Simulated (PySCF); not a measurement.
# How long does ωB97X take for C4H7O2?

C4H7O2 (SMILES C[CH-]OC(C)=O) has 13 atoms, and is taken here with a charge of −1 and with spin multiplicity 1. A run at the ωB97X-D3(BJ)/ma-def2-TZVP level (252 basis functions) took 15 s in PySCF, on 1 thread of an Intel Xeon Platinum 8488C (Sapphire Rapids). Every run below took under a minute.

Neighbour distances: C–O 1.23 to 1.45 Å, C–C 1.51 Å, C–H 1.10 to 1.13 Å. Single points, computed with PySCF 2.14.0 (with in-house routines). Settings: density fitting. Hardware for each run: 1 thread of an Intel Xeon Platinum 8488C (Sapphire Rapids).

| Method | Basis | Energy (hartree) | HOMO–LUMO gap (eV) | Wall time | Notes |
| --- | --- | --- | --- | --- | --- |
| OPBE | def2-SVPD (182 functions) | −306.71330 | 1.68 | 17 s |  |
| ωB97X-D3(BJ) | ma-def2-TZVP (252 functions) | −307.37691 | 7.54 | 15 s | continuum solvent, acetonitrile |

No cost ratio is given, since the runs differ in settings. The highest filled level lies above zero in at least one run, where the extra charge is then held only by the finite basis.

Times are wall-clock times, each measured once on a host shared with other jobs, which makes it rough. The results hold for the settings shown, and need not be converged.
